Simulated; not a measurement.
Timings for C3H6BF: PBE, CCSD(T) and more

C3H6BF has 11 atoms, and is taken here as neutral and with spin multiplicity 1. A run at the CCSD(T)/def2-TZVPP level (239 basis functions) needed 1.9 min, on 4 threads of an Arm Neoverse V1. Every run below took under five minutes.

Neighbour distances include: C–F 1.37 Å, C–C 1.56 to 1.57 Å, B–C 1.54 to 1.91 Å, C–H 1.09 Å. Single points, run with an electronic-structure code. Each one ran with 4 threads of an Arm Neoverse V1.

Method     Basis                       Energy (hartree)  Correlation energy (hartree)  HOMO–LUMO gap (eV)  Dipole (D)  Wall time  Notes
PBE-D4     def2-TZVPP (239 functions)  −242.37281        –                             4.79                2.00        2.2 s      also forces
r²SCAN-D4  def2-TZVPP (239 functions)  −242.53521        –                             5.43                2.06        4.1 s      also forces
B3LYP-D4   def2-TZVPP (239 functions)  −242.68579        –                             6.75                2.07        3.7 s      also forces
PBE0-D4    def2-TZVPP (239 functions)  −242.39738        –                             7.18                –           2.3 s
ωB97X-V    def2-TZVPP (239 functions)  −242.59652        –                             11.75               –           6.5 s
B2PLYP     def2-TZVPP (239 functions)  −242.47251        –                             –                   –           4.4 s      5 frozen orbitals
MP2        def2-QZVPP (465 functions)  −242.18533        −0.91562                      –                   –           19 s       5 frozen orbitals
CCSD(T)    def2-TZVPP (239 functions)  −242.18294        −0.92401                      –                   –           1.9 min    5 frozen orbitals

With matching settings and hardware, r²SCAN-D4/def2-TZVPP took about 1.9 times as long as PBE-D4/def2-TZVPP, and B3LYP-D4/def2-TZVPP about 1.7 times. No ratio to PBE-D4/def2-TZVPP is drawn for the other higher levels, since the runs differ in settings.

The CCSD(T)/def2-TZVPP run was launched with:
    dft run in.yaml --threads 4 --pin off --events-out ev --progress --plain --max-ram 10444MiB

Each time is the wall time of a single run on a shared host, where other jobs can slow it. The times of the program are those of a development build of December 2026. Unless noted, its times include a search for a lower state from other starts. Results belong to these settings; their convergence is not shown here.
